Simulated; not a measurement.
# The cost of calculations on C4H5BN2O

C4H5BN2O (SMILES Bc1[nH]ncc1C=O) has 13 atoms, and is taken here as neutral and with spin multiplicity 1. A run at the r²SCAN-D4/def2-SVP level (137 basis functions) took 2.6 s, on 2 threads of an Intel Xeon at 2.7 GHz. Every run below took under ten seconds.

Neighbour distances include: C–O 1.20 Å, N–N 1.32 Å, C–N 1.32 to 1.36 Å, C–C 1.41 to 1.45 Å. Single points, run with an electronic-structure code. Each run used 2 threads of an Intel Xeon at 2.7 GHz.
- r²SCAN-D4 (def2-SVP, 137 functions; no search from other starts): 2.6 s; energy −364.49605 hartree, HOMO–LUMO gap 2.70 eV
- HF (STO-3G, 45 functions): 0.53 s; energy −358.15858 hartree

No ratio is drawn from the two times, since the runs differ in settings.

The r²SCAN-D4/def2-SVP run was launched with `dft run input.yaml --threads 2 --pin off --max-ram 5220MiB --events-out events.jsonl --progress --plain --runs-dir runs`.

Each time is the wall time of a single run on a host shared with other jobs, which makes it rough. The program was a development build of December 2026, and later builds may differ in speed. Unless noted, its times include a search for a lower state from other starts. The results hold for the settings shown, and need not be converged.
